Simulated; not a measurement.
# What BLYP and CCSD(T) cost for C2H9FSi2

C2H9FSi2 (SMILES FCC([SiH3])[SiH3]) has 14 atoms, and is taken here as neutral and with spin multiplicity 1. A run at the CCSD(T)/def2-TZVPP level (303 basis functions) needed 16 min, on 4 threads of an Arm Neoverse V1.

Neighbour distances include: Si–C 1.88 to 1.89 Å, C–F 1.39 Å, C–C 1.51 Å, Si–H 1.48 to 1.49 Å. Single points, run with an electronic-structure code. Hardware for each run: 4 threads of an Arm Neoverse V1.

| Method | Basis | Energy (hartree) | Correlation energy (hartree) | HOMO–LUMO gap (eV) | Dipole (D) | Wall time | Notes |
| --- | --- | --- | --- | --- | --- | --- | --- |
| BLYP-D4 | def2-TZVPP (303 functions) | −760.48622 | – | 6.92 | – | 2.9 s |  |
| revPBE-D4 | def2-TZVPP (303 functions) | −760.38318 | – | 6.98 | – | 2.9 s |  |
| B97M-V | def2-TZVPP (303 functions) | −760.35286 | – | 7.43 | – | 14 s |  |
| r²SCAN-D4 | def2-TZVPP (303 functions) | −760.39096 | – | 7.62 | 1.37 | 7.0 s | also forces |
| CAM-B3LYP-D4 | def2-TZVPP (303 functions) | −760.48740 | – | 11.26 | – | 5.0 s |  |
| HSE06-D4 | def2-TZVPP (303 functions) | −760.07842 | – | 8.22 | – | 5.0 s |  |
| PBE0-D4 | def2-TZVPP (303 functions) | −760.10197 | – | 8.99 | – | 4.6 s |  |
| PBE-QIDH | def2-TZVPP (303 functions) | −759.90256 | – | – | – | 8.5 s | 13 frozen orbitals |
| MP2 | def2-QZVPP (581 functions) | −759.31166 | −0.91937 | – | – | 38 s | 13 frozen orbitals |
| RPA@PBE | def2-TZVPP (303 functions) | −759.77726 | −1.47982 | – | – | 8.0 s | 13 frozen orbitals |
| CCSD(T) | def2-TZVPP (303 functions) | −759.31545 | −0.94932 | – | – | 16 min | 13 frozen orbitals |

On like hardware and at like settings, PBE-QIDH/def2-TZVPP took about 2.9 times as long as BLYP-D4/def2-TZVPP, RPA@PBE/def2-TZVPP about 2.8 times and CCSD(T)/def2-TZVPP about 330 times. No ratio to BLYP-D4/def2-TZVPP is drawn for r²SCAN-D4/def2-TZVPP or MP2/def2-QZVPP, since the runs differ in settings.

The CCSD(T)/def2-TZVPP run was launched with `dft run in.yaml --threads 4 --pin off --events-out ev --progress --plain --max-ram 10444MiB`.

Each time is the wall time of a single run on a host shared with other jobs, which makes it rough. The times of the program are those of a development build of December 2026. Unless noted, its times include a search for a lower state from other starts. Results belong to these settings; their convergence is not shown here.
